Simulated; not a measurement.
# Timings for Ti18SnH2O37Cl4: PBE, HSE06 and more

The system is a slab of composition Ti18SnH2O37Cl4. A run at the HSE06-D3(BJ) level (62 atoms, 3×2×1 k mesh) needed 1.8 min, on one NVIDIA H100 GPU and 4 threads of an AMD EPYC 7R13 (Zen 3). Every run below took under five minutes.

Cell: 62 atoms, edges of 6.497, 8.877 and 24.527 Å, angles of 90°. Single points, computed with an electronic-structure code. Settings: a 3×2×1 k mesh; no spin polarisation. Each one ran with one NVIDIA H100 GPU and 4 threads of an AMD EPYC 7R13 (Zen 3).
- PBE-D3(BJ) (plane waves to 420 eV with PAW; also forces): 7.7 s; gap 1.54 eV, largest force 2.997 eV/Å
- r²SCAN+rVV10 (plane waves to 500 eV with PAW; also forces): 25 s; gap 1.78 eV, largest force 3.263 eV/Å
- HSE06-D3(BJ) (plane waves to 420 eV with PAW): 1.8 min; gap 2.81 eV

No ratio to PBE-D3(BJ) is drawn for r²SCAN+rVV10 or HSE06-D3(BJ), since the runs differ in settings. The gap is 1.27 eV wider with HSE06-D3(BJ) than with PBE-D3(BJ). The forces show that the atoms are well away from equilibrium.

Each time is the wall time of a single run on a host shared with other jobs, which makes it rough. Other jobs may have used the GPU too. The program was a development build of December 2026, and later builds may differ in speed. Gaps lie between the cell's highest filled and lowest empty level on the k mesh. The results hold for the settings shown, and need not be converged.
